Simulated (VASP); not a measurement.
# Mo17SiS35: results and run times by method

The system is a supercell of composition Mo17SiS35 with a charge of +2 per cell. A run at the PBE0 level (53 atoms, 1×1×1 k mesh) needed 9.0 min in VASP, on one NVIDIA H100 GPU and 4 MPI ranks on an AMD EPYC 7R13 (Zen 3).

Cell: 53 atoms, edges of 9.367, 9.367 and 12.083 Å, angles of 90°, 90° and 120°, 17.32 Å³ per atom. Single points with forces and stress, run with VASP 6.6.1. Settings: plane waves to 400 eV with PAW (Mo_sv, S, Si); a 1×1×1 k mesh; no spin polarisation.

| Method | Largest force (eV/Å) | Wall time | Hardware | Notes |
| --- | --- | --- | --- | --- |
| PBE | 0.024 | 4.5 min | 1 MPI rank, Intel Xeon (Emerald Rapids) |  |
| PBE0 | 0.599 | 9.0 min | 1 × NVIDIA H100 + 4 MPI ranks, AMD EPYC 7R13 (Zen 3) | PRECFOCK = Fast |

No ratio is drawn from the two times, since the runs differ in hardware and settings. The time of PBE0 includes a first step with PBE, which took 2.4 min. A busy host probably lengthened the run of PBE0.

Each step of the PBE0 run was launched with `mpirun -np 4 vasp_gam > vasp.out`.

Times are wall-clock times, each measured once on a host shared with other jobs, which makes it rough. Other jobs may have used the GPU too. The 1×1×1 mesh is coarse, and a denser one would cost more. Results belong to these settings; their convergence is not shown here.
